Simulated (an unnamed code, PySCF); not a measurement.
# Timings for C6H7PS: r²SCAN, CCSD(T) and more

C6H7PS (SMILES C=Cc1scpc1C) has 15 atoms, and is taken here as neutral and with spin multiplicity 1. A run at the CCSD(T)/def2-SVP level (155 basis functions) took 43 s in the unnamed code, on 4 threads of an Arm Neoverse V1.

Neighbour distances: C–S 1.71 to 1.75 Å, C–P 1.72 to 1.79 Å, C–C 1.34 to 1.51 Å, C–H 1.09 to 1.10 Å. Single points, computed with the unnamed code. Each one ran with 4 threads of an Arm Neoverse V1.

| Method | Basis | Energy (hartree) | Correlation energy (hartree) | Wall time | Notes |
| --- | --- | --- | --- | --- | --- |
| MP2 | def2-TZVPP (368 functions) | −970.91129 | −1.29883 | 17 s | 16 frozen orbitals |
| CCSD(T) | def2-SVP (155 functions) | −970.26420 | −1.16437 | 43 s | 16 frozen orbitals |

No cost ratio is given, since the runs differ in settings.

Another geometry was used too. Neighbour distances: C–S 1.71 to 1.74 Å, C–P 1.70 to 1.77 Å, C–C 1.33 to 1.50 Å, C–H 1.08 to 1.09 Å. NMR calculation with field gradients and a triplet excitation, computed with PySCF 2.14.0 (with in-house routines). Settings: pcSseg-1 (185 functions); density fitting; PBE0. Result: mean C shielding 59.3 ppm, mean H shielding 26.63 ppm, HOMO–LUMO gap 4.75 eV.

Another geometry was used too. Neighbour distances: C–S 1.71 to 1.74 Å, C–P 1.70 to 1.78 Å, C–C 1.33 to 1.50 Å, C–H 1.08 to 1.09 Å. Single point, computed with the unnamed code. Settings: def2-SVP (155 functions); no search from other starts. r²SCAN-D4 took 2.8 s on 4 threads of an Arm Neoverse V1. Result: energy −971.77890 hartree.

The CCSD(T)/def2-SVP run was launched with `dft run input.yaml --threads 4 --pin off --max-ram 7830MiB --events-out events.jsonl --progress --plain --runs-dir runs`.

Each time is the wall time of a single run on a host shared with other jobs, which makes it rough. The unnamed code was a development build of December 2026, and later builds may differ in speed. Unless noted, its times include a search for a lower state from other starts. The results hold for the settings shown, and need not be converged.
